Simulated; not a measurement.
# The cost of calculations on C2H4AlP

C2H4AlP (SMILES [CH][C+]1[AlH2-][PH]1) has 8 atoms, and is taken here as neutral and with spin multiplicity 1. A run at the r²SCAN-D4/def2-SVP level (84 basis functions) needed 2.2 s, on 2 threads of an Intel Xeon at 2.5 GHz (Skylake/Cascade Lake). Every run below took under ten seconds.

Neighbour distances include: Al–P 2.32 Å, C–P 1.80 Å, Al–C 2.31 Å, C–C 1.21 Å. Single points, computed with an electronic-structure code. Each one ran with 2 threads of an Intel Xeon at 2.5 GHz (Skylake/Cascade Lake).
- r²SCAN-D4 (def2-SVP, 84 functions; no search from other starts): 2.2 s; energy −661.97126 hartree, HOMO–LUMO gap 4.49 eV
- HF (STO-3G, 32 functions): 0.33 s; energy −652.96269 hartree

No cost ratio is given, since the runs differ in settings.

The r²SCAN-D4/def2-SVP run was launched with `dft run input.yaml --threads 2 --pin off --max-ram 4350MiB --events-out events.jsonl --progress --plain --runs-dir runs`.

Times are wall-clock times, each measured once on a shared host, where other jobs can slow it. The times of the program are those of a development build of December 2026. Unless noted, its times include a search for a lower state from other starts. The results hold for the settings shown, and need not be converged.
